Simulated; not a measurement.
# Ca2AsI at 2 levels of theory: results, times and hardware

The system is a crystal of composition Ca2AsI. A relaxation of cell and atoms at the r²SCAN+rVV10 level (8 atoms, 4×4×4 k mesh) took 2.3 min, on 4 threads of an Arm Neoverse V2. Every run below took under five minutes.

Starting cell: 8 atoms, space group Cmcm, edges of 5.539, 5.539 and 8.608 Å, angles of 90°, 90° and 90.5°, 33.01 Å³ per atom. Relaxation of cell and atoms, run with an electronic-structure code. Settings: plane waves to 500 eV with PAW; a 4×4×4 k mesh; no spin polarisation. r²SCAN+rVV10 took 2.3 min on 4 threads of an Arm Neoverse V2. Result: relaxed volume 33.98 Å³/atom, gap 0.13 eV.

Starting cell: 8 atoms, space group P1, edges of 5.639, 5.587 and 8.580 Å, angles of 89°, 89.6° and 90.2°, 33.78 Å³ per atom. Relaxation of cell and atoms, computed with an electronic-structure code. Settings: plane waves to 420 eV with PAW; a 4×4×2 k mesh; no spin polarisation. PBEsol took 1.8 min on 4 threads of an Arm Neoverse V2. Result: relaxed volume 28.48 Å³/atom, no gap.

The r²SCAN+rVV10 run was launched with `dft run input.yaml --threads 4 --pin off --max-ram 4608MiB --backend cpu --events-out ev --progress --plain --runs-dir out`.

Times are wall-clock times, each measured once on a shared host, where other jobs can slow it. The program was a development build of December 2026, and later builds may differ in speed. Gaps are read on the k mesh, which can miss the band edges. The results hold for the settings shown, and need not be converged.
